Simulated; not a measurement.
How long does CCSD(T) take for C7H6?

C7H6 (SMILES C#CC1=CC=CC1) has 13 atoms, and is taken here as neutral and with spin multiplicity 1. A run at the CCSD(T)/def2-SVP level (128 basis functions) took 23 s, on 2 threads of an Intel Xeon at 2.7 GHz. Every run below took under a minute.

Neighbour distances: C–C 1.20 to 1.50 Å, C–H 1.06 to 1.10 Å. Single points, computed with an electronic-structure code. Settings: def2-TZVPP. Each one ran with 4 threads of an Arm Neoverse V2.

Method     Energy (hartree)  Wall time  Notes
LDA        −267.84678        1.6 s
PBE-D4     −270.00767        2.5 s
r²SCAN-D4  −270.19162        5.2 s
B3LYP-D4   −270.37844        3.1 s
PBE0-D4    −270.02993        3.2 s
ωB97M-V    −270.24003        10 s
B2PLYP     −270.11186        8.0 s      7 frozen orbitals

On like hardware and at like settings, r²SCAN-D4 took about 2.0 times as long as PBE-D4, ωB97M-V about 4.0 times and B2PLYP about 3.1 times.

Another geometry was used too. Neighbour distances: C–C 1.22 to 1.51 Å, C–H 1.07 to 1.11 Å. Single points, computed with an electronic-structure code. Hardware for each run: 2 threads of an Intel Xeon at 2.7 GHz.

Method   Basis                     Energy (hartree)  Correlation energy (hartree)  Wall time  Notes
MP2      def2-TZVPP                −269.66074        −1.09716                      14 s       7 frozen orbitals
CCSD(T)  def2-SVP (128 functions)  −269.26607        −0.99636                      23 s       7 frozen orbitals

No cost ratio is given, since the runs differ in settings.

The CCSD(T)/def2-SVP run was launched with:
    dft run input.yaml --threads 2 --pin off --max-ram 4350MiB --events-out events.jsonl --progress --plain --runs-dir runs

Each time is the wall time of a single run on a host shared with other jobs, which makes it rough. The times of the program are those of a development build of December 2026. Unless noted, its times include a search for a lower state from other starts. Results belong to these settings; their convergence is not shown here.
